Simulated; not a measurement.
# What r²SCAN and CCSD(T) cost for C4H4O4

C4H4O4 (SMILES O=c1occ(CO)o1) has 12 atoms, and is taken here as neutral and with spin multiplicity 1. A run at the CCSD(T)/def2-SVP level (132 basis functions) took 28 s, on 4 threads of an Arm Neoverse V1. Every run below took under a minute.

Neighbour distances: C–O 1.19 to 1.41 Å, C–C 1.34 to 1.50 Å, O–H 0.97 Å, C–H 1.08 to 1.11 Å. Single points, computed with an electronic-structure code. Hardware for each run: 4 threads of an Arm Neoverse V1.

| Method | Basis | Energy (hartree) | Correlation energy (hartree) | Wall time | Notes |
| --- | --- | --- | --- | --- | --- |
| MP2 | def2-TZVPP (304 functions) | −454.96835 | −1.55003 | 6.9 s | 8 frozen orbitals |
| CCSD(T) | def2-SVP (132 functions) | −454.19030 | −1.31379 | 28 s | 8 frozen orbitals |

No ratio is drawn from the two times, since the runs differ in settings.

Another geometry was used too. Neighbour distances: C–O 1.19 to 1.40 Å, C–C 1.34 to 1.49 Å, O–H 0.96 Å, C–H 1.07 to 1.10 Å. Single point, computed with an electronic-structure code. Settings: def2-SVP (132 functions); no search from other starts. r²SCAN-D4 took 1.8 s on 4 threads of an Arm Neoverse V1. Result: energy −455.13221 hartree.

The CCSD(T)/def2-SVP run was launched with `dft run input.yaml --threads 4 --pin off --max-ram 7830MiB --events-out events.jsonl --progress --plain --runs-dir runs`.

Each time is the wall time of a single run on a host shared with other jobs, which makes it rough. The times of the program are those of a development build of December 2026. Unless noted, its times include a search for a lower state from other starts. Results belong to these settings; their convergence is not shown here.
